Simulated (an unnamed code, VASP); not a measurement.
# What r²SCAN cost for K2Pt

The system is a crystal of composition K2Pt. A relaxation of cell and atoms at the r²SCAN+rVV10 level (6 atoms, 6×6×4 k mesh) finished in 2.4 min in the unnamed code, on 2 threads of an AMD EPYC 7R13 (Zen 3).

Starting cell: 6 atoms, space group C2/m, edges of 5.395, 5.395 and 8.127 Å, angles of 108.8°, 108.8° and 59.2°, 31.44 Å³ per atom. Relaxation of cell and atoms, run with the unnamed code. Settings: plane waves to 500 eV with PAW; a 6×6×4 k mesh; no spin polarisation. r²SCAN+rVV10 took 2.4 min on 2 threads of an AMD EPYC 7R13 (Zen 3). Result: relaxed volume 31.27 Å³/atom, gap 0.27 eV.

The cell is the same as at the start above. Single point with forces and stress, run with VASP 6.6.1. Settings: plane waves to 500 eV with PAW (K_sv, Pt); a 6×6×2 k mesh; no spin polarisation; PBEsol. Result: pressure 0.0 GPa.

The r²SCAN+rVV10 run was launched with `dft run input.yaml --threads 2 --pin off --max-ram 20275MiB --backend cpu --events-out ev --progress --plain --runs-dir out`.

Times are wall-clock times, each measured once on a host shared with other jobs, which makes it rough. The times of the unnamed code are those of a development build of December 2026. Gaps are read on the k mesh, which can miss the band edges. The results hold for the settings shown, and need not be converged.
